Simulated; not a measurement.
# C2H3BCl2: results and run times by method

C2H3BCl2 (SMILES ClBC=CCl) has 8 atoms, and is taken here as neutral and with spin multiplicity 1. A run at the CCSD(T)/def2-SVP level (93 basis functions) took 4.5 s, on 2 threads of an Arm Neoverse V1. Every run below took under ten seconds.

Neighbour distances include: C–Cl 1.71 Å, B–Cl 1.76 Å, C–C 1.34 Å, B–C 1.54 Å. Single points, run with an electronic-structure code. Each run used 2 threads of an Arm Neoverse V1.

| Method | Basis | Energy (hartree) | Correlation energy (hartree) | Wall time | Notes |
| --- | --- | --- | --- | --- | --- |
| MP2 | def2-TZVPP (219 functions) | −1022.04021 | −0.79212 | 4.8 s | 13 frozen orbitals |
| CCSD(T) | def2-SVP (93 functions) | −1021.50023 | −0.68023 | 4.5 s | 13 frozen orbitals |

No cost ratio is given, since the runs differ in settings.

Another geometry was used too. Neighbour distances include: C–Cl 1.71 Å, B–Cl 1.69 Å, C–C 1.33 Å, B–C 1.54 Å. Single point, computed with an electronic-structure code. Settings: def2-SVP (93 functions); no search from other starts. r²SCAN-D4 took 1.6 s on 2 threads of an Arm Neoverse V1. Result: energy −1022.79641 hartree, HOMO–LUMO gap 4.30 eV.

The CCSD(T)/def2-SVP run was launched with `dft run input.yaml --threads 2 --pin off --max-ram 5220MiB --events-out events.jsonl --progress --plain --runs-dir runs`.

Each time is the wall time of a single run on a host shared with other jobs, which makes it rough. The program was a development build of December 2026, and later builds may differ in speed. Unless noted, its times include a search for a lower state from other starts. Results belong to these settings; their convergence is not shown here.
